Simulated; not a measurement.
How long does CCSD(T) take for C4H5F3O?

C4H5F3O (SMILES OC1CC1C(F)(F)F) has 13 atoms, and is taken here as neutral and with spin multiplicity 1. A run at the CCSD(T)/def2-SVP level (137 basis functions) took 41 s, on 2 threads of an Intel Xeon Platinum 8488C (Sapphire Rapids).

Neighbour distances include: C–F 1.34 to 1.36 Å, C–O 1.39 Å, C–C 1.49 to 1.52 Å, O–H 0.97 Å. Single points, computed with an electronic-structure code. Hardware for each run: 2 threads of an Intel Xeon Platinum 8488C (Sapphire Rapids).

Method   Basis                       Energy (hartree)  Correlation energy (hartree)  Wall time  Notes
MP2      def2-TZVPP (318 functions)  −529.39311        −1.63414                      12 s       8 frozen orbitals
CCSD(T)  def2-SVP (137 functions)    −528.47136        −1.34736                      41 s       8 frozen orbitals

No cost ratio is given, since the runs differ in settings.

Another geometry was used too. Neighbour distances include: C–F 1.34 to 1.35 Å, C–O 1.38 Å, C–C 1.50 to 1.51 Å, O–H 0.96 Å. Single point, run with an electronic-structure code. Settings: def2-SVP (137 functions); no search from other starts. r²SCAN-D4 took 1.8 s on 2 threads of an Intel Xeon Platinum 8488C (Sapphire Rapids). Result: energy −529.50999 hartree, HOMO–LUMO gap 8.04 eV.

The CCSD(T)/def2-SVP run was launched with:
    dft run input.yaml --threads 2 --pin off --max-ram 5220MiB --events-out events.jsonl --progress --plain --runs-dir runs

Times are wall-clock times, each measured once on a shared host, where other jobs can slow it. The program was a development build of December 2026, and later builds may differ in speed. Unless noted, its times include a search for a lower state from other starts. Results belong to these settings; their convergence is not shown here.
